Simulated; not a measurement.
# The cost of calculations on CHBeFO

CHBeFO (SMILES [BeH][O][C]F) has 5 atoms, and is taken here as neutral and with spin multiplicity 1. A run at the r²SCAN-D4/def2-SVP level (56 basis functions) took 1.1 s, on 1 thread of an Arm Neoverse V2. Every run below took under ten seconds.

Neighbour distances: C–F 1.37 Å, C–O 1.25 Å, Be–O 1.41 Å, Be–H 1.26 Å. Single points, computed with an electronic-structure code. Each run used 1 thread of an Arm Neoverse V2.

| Method | Basis | Energy (hartree) | Wall time | Notes |
| --- | --- | --- | --- | --- |
| r²SCAN-D4 | def2-SVP (56 functions) | −228.18043 | 1.1 s | no search from other starts |
| HF | STO-3G (21 functions) | −224.29841 | 0.12 s |  |

No cost ratio is given, since the runs differ in settings.

The r²SCAN-D4/def2-SVP run was launched with `dft run input.yaml --threads 1 --pin off --max-ram 2610MiB --events-out events.jsonl --progress --plain --runs-dir runs`.

Times are wall-clock times, each measured once on a host shared with other jobs, which makes it rough. The program was a development build of December 2026, and later builds may differ in speed. Unless noted, its times include a search for a lower state from other starts. Results belong to these settings; their convergence is not shown here.
